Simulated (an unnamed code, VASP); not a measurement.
# Mg32HS32 at 2 levels of theory: results, times and hardware

The system is a supercell of composition Mg32HS32. A run at the HSE06 level (65 atoms, 1×1×1 shifted k mesh) finished in 44 s in the unnamed code, on one NVIDIA GB300 GPU and 8 threads of an Arm Neoverse V2.

Cell: 65 atoms, edges of 10.364 Å, angles of 90°, 17.13 Å³ per atom. Single point with forces, populations and analysis of states, run with the unnamed code. Settings: plane waves to 420 eV with PAW; a 1×1×1 shifted k mesh; spin-polarised; symmetry off. HSE06 took 44 s on one NVIDIA GB300 GPU and 8 threads of an Arm Neoverse V2. Result: largest force 0.049 eV/Å.

At one k point in this cell, the results of HSE06 may be off.

The cell is the same as above. Single point with forces, stress and populations, run with VASP 6.6.1. Settings: plane waves to 400 eV with PAW (H, Mg, S); a 1×1×1 shifted k mesh; spin-polarised; symmetry off; PBEsol with 1 MPI rank on an AMD EPYC 9R45 (Zen 5). Result: gap 0.94 eV, pressure 0.1 GPa, largest force 0.020 eV/Å, net moment 1.00 μB.

The HSE06 run was launched with `dft run in.yaml --threads 8 --pin off --max-ram 118750MiB --runs-dir r --events-out ev --progress --plain --backend cuda --devices 0,`.

Times are wall-clock times, each measured once on a host shared with other jobs, which makes it rough. Other jobs may have used the GPU too. The times of the unnamed code are those of a development build of December 2026. With spin, its times can include a search for a lower state. Gaps lie between the cell's highest filled and lowest empty level on the k mesh. The results hold for the settings shown, and need not be converged.
